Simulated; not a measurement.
C3H3O: results and run times by method

C3H3O has 7 atoms, and is taken here with a charge of −1 and with spin multiplicity 1. A run at the CCSD(T)/def2-TZVPPD level (202 basis functions) needed 73 s, on 2 threads of an Arm Neoverse V1.

Neighbour distances: C–O 1.26 to 1.57 Å, C–C 1.22 Å, C–H 1.06 to 1.11 Å. Single points, computed with an electronic-structure code. Settings: def2-TZVPPD (202 functions). Each one ran with 2 threads of an Arm Neoverse V1.

Method     Energy (hartree)  Correlation energy (hartree)  HOMO–LUMO gap (eV)  Wall time  Notes
PBE-D4     −191.05337        –                             –                   2.3 s
r²SCAN-D4  −191.16733        –                             –                   4.5 s
B3LYP-D4   −191.29235        –                             –                   3.0 s
PBE0-D4    −191.05152        –                             3.73                3.0 s
ωB97M-V    −191.20657        –                             –                   10 s
CCSD(T)    −190.89010        −0.77607                      –                   73 s       4 frozen orbitals

With matching settings and hardware, r²SCAN-D4 took about 1.9 times as long as PBE-D4, ωB97M-V about 4.3 times and CCSD(T) about 31 times. The highest filled level lies above zero in at least one run, where the extra charge is then held only by the finite basis.

The CCSD(T) run was launched with:
    dft run in.yaml --threads 2 --pin off --events-out ev --progress --plain --max-ram 4352MiB

Each time is the wall time of a single run on a shared host, where other jobs can slow it. The program was a development build of December 2026, and later builds may differ in speed. Unless noted, its times include a search for a lower state from other starts. Results belong to these settings; their convergence is not shown here.
